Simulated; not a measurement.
# What r²SCAN and CCSD(T) cost for C3H11GaGe

C3H11GaGe (SMILES [CH3][Ga]([CH3])[CH2][GeH3]) has 16 atoms, and is taken here as neutral and with spin multiplicity 1. A run at the CCSD(T)/def2-SVP level (161 basis functions) finished in 64 s, on 2 threads of an Intel Xeon Platinum 8488C (Sapphire Rapids). Every run below took under five minutes.

Neighbour distances: Ge–C 1.97 Å, Ga–C 1.99 Å, Ge–H 1.55 Å, C–H 1.10 Å. Single points, run with an electronic-structure code. Each one ran with 2 threads of an Intel Xeon Platinum 8488C (Sapphire Rapids).
- MP2 (def2-TZVPP, 343 functions; 21 frozen orbitals): 17 s; energy −4119.70533 hartree, correlation energy −1.03856 hartree
- CCSD(T) (def2-SVP, 161 functions; 21 frozen orbitals): 64 s; energy −4118.99291 hartree, correlation energy −0.96969 hartree

No cost ratio is given, since the runs differ in settings.

Another geometry was used too. Neighbour distances: Ge–C 1.96 Å, Ga–C 2.04 to 2.05 Å, Ge–H 1.50 Å, C–H 1.09 Å. Single point, computed with an electronic-structure code. Settings: def2-SVP (161 functions); no search from other starts. r²SCAN-D4 took 3.6 s on 2 threads of an Intel Xeon Platinum 8488C (Sapphire Rapids). Result: energy −4122.10213 hartree, HOMO–LUMO gap 4.94 eV.

The CCSD(T)/def2-SVP run was launched with `dft run input.yaml --threads 2 --pin off --max-ram 5220MiB --events-out events.jsonl --progress --plain --runs-dir runs`.

Each time is the wall time of a single run on a shared host, where other jobs can slow it. The times of the program are those of a development build of December 2026. Unless noted, its times include a search for a lower state from other starts. The results hold for the settings shown, and need not be converged.
